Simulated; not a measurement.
# Timings for COP: PBE, CCSD(T) and more

COP has 3 atoms, and is taken here as neutral and with spin multiplicity 4, which need not be its ground state. A run at the CCSD(T)/def2-QZVPP level (184 basis functions) needed 23 s, on 4 threads of an Arm Neoverse V2.

Neighbour distances: C–P 1.66 Å, C–O 1.16 Å. Single points, run with an electronic-structure code. Settings: unrestricted.

| Method | Basis | Energy (hartree) | Correlation energy (hartree) | Wall time | Hardware | Notes |
| --- | --- | --- | --- | --- | --- | --- |
| LDA | cc-pVDZ (46 functions) | −452.34115 | – | 1.1 s | 1 thread, Arm Neoverse V1 |  |
| PBE | cc-pVDZ (46 functions) | −454.21906 | – | 1.4 s | 1 thread, Arm Neoverse V1 |  |
| r²SCAN | cc-pVDZ (46 functions) | −454.41588 | – | 4.0 s | 1 thread, Arm Neoverse V1 |  |
| HF | cc-pVDZ (46 functions) | −453.33202 | – | 0.54 s | 1 thread, Arm Neoverse V1 |  |
| B3LYP | cc-pVDZ (46 functions) | −454.51329 | – | 1.4 s | 1 thread, Arm Neoverse V1 |  |
| PBE0 | cc-pVDZ (46 functions) | −454.24608 | – | 1.6 s | 1 thread, Arm Neoverse V1 |  |
| ωB97M-V | cc-pVDZ (46 functions) | −454.44495 | – | 7.0 s | 1 thread, Arm Neoverse V1 |  |
| B2PLYP | cc-pVDZ (46 functions) | −454.26664 | – | 2.0 s | 1 thread, Arm Neoverse V1 | 7 frozen orbitals |
| MP2 | cc-pVDZ (46 functions) | −453.68450 | −0.35247 | 1.7 s | 1 thread, Arm Neoverse V1 | 7 frozen orbitals |
| RPA@PBE | cc-pVDZ (46 functions) | −453.87860 | −0.57636 | 2.6 s | 1 thread, Arm Neoverse V1 | 7 frozen orbitals |
| CCSD(T) | cc-pVDZ (46 functions) | −453.72302 | −0.39100 | 4.2 s | 1 thread, Arm Neoverse V1 | 7 frozen orbitals |
| CCSD(T) | def2-TZVPP (104 functions) | −453.87594 | −0.49111 | 6.5 s | 1 × NVIDIA H100 + 2 threads, AMD EPYC 7R13 (Zen 3) | 7 frozen orbitals |
| CCSD(T) | def2-QZVPP (184 functions) | −453.92435 | −0.52448 | 23 s | 4 threads, Arm Neoverse V2 | 7 frozen orbitals |
| CCSDT(Q) | cc-pVDZ (46 functions) | −453.72556 | −0.39353 | 52 s | 1 thread, Arm Neoverse V1 | 7 frozen orbitals |

No ratio to PBE/cc-pVDZ is drawn for the higher levels, because of different hardware or settings or searches for a lower state. CCSDT(Q)/cc-pVDZ lies 2.54 millihartree below CCSD(T)/cc-pVDZ.

The CCSD(T)/def2-QZVPP run was launched with `dft run in.yaml --threads 4 --pin off --events-out ev --progress --plain --max-ram 9574MiB`.

Each time is the wall time of a single run on a shared host, where other jobs can slow it. Other jobs may have used the GPU too. The program was a development build of December 2026, and later builds may differ in speed. Unless noted, its times include a search for a lower state from other starts. The results hold for the settings shown, and need not be converged.
